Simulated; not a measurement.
# Timings for CHF3K: PBE, CCSD(T) and more

CHF3K has 6 atoms, and is taken here with a charge of +1 and with spin multiplicity 1. A run at the CCSD(T)/def2-TZVPPD level (210 basis functions) finished in 83 s, on 4 threads of an Arm Neoverse V2.

Neighbour distances: K–F 3.03 to 3.06 Å, K–C 3.28 Å, C–F 1.34 Å, C–H 1.09 Å. Single points, run with an electronic-structure code. Each one ran with 4 threads of an Arm Neoverse V2.

| Method | Basis | Energy (hartree) | Correlation energy (hartree) | HOMO–LUMO gap (eV) | Wall time | Notes |
| --- | --- | --- | --- | --- | --- | --- |
| PBE-D4 | def2-TZVPPD (210 functions) | −937.61225 | – | – | 1.6 s |  |
| revPBE-D4 | def2-TZVPPD (210 functions) | −937.95005 | – | – | 1.6 s |  |
| B97M-V | def2-TZVPPD (210 functions) | −937.89677 | – | – | 7.0 s |  |
| r²SCAN-D4 | def2-TZVPPD (210 functions) | −937.98196 | – | – | 3.1 s |  |
| HF | STO-3G (34 functions) | −925.14368 | – | – | 0.10 s |  |
| B3LYP-D4 | def2-TZVPPD (210 functions) | −938.17310 | – | – | 2.3 s |  |
| HSE06-D4 | def2-TZVPPD (210 functions) | −937.63933 | – | – | 2.2 s |  |
| PBE0-D4 | def2-TZVPPD (210 functions) | −937.66137 | – | 11.05 | 2.0 s |  |
| B2PLYP | def2-TZVPPD (210 functions) | −937.82256 | – | – | 3.9 s | 9 frozen orbitals |
| MP2 | def2-QZVPPD (364 functions) | −937.16284 | −1.19396 | – | 9.0 s | 9 frozen orbitals |
| CCSD(T) | def2-TZVPPD (210 functions) | −937.05976 | −1.11560 | – | 83 s | 9 frozen orbitals |

On like hardware and at like settings, PBE0-D4/def2-TZVPPD took about 1.3 times as long as PBE-D4/def2-TZVPPD, B2PLYP/def2-TZVPPD about 2.4 times and CCSD(T)/def2-TZVPPD about 52 times. No ratio to PBE-D4/def2-TZVPPD is drawn for MP2/def2-QZVPPD, since the runs differ in settings.

The CCSD(T)/def2-TZVPPD run was launched with `dft run in.yaml --threads 4 --pin off --events-out ev --progress --plain --max-ram 9574MiB`.

Times are wall-clock times, each measured once on a host shared with other jobs, which makes it rough. The times of the program are those of a development build of December 2026. Unless noted, its times include a search for a lower state from other starts. The results hold for the settings shown, and need not be converged.
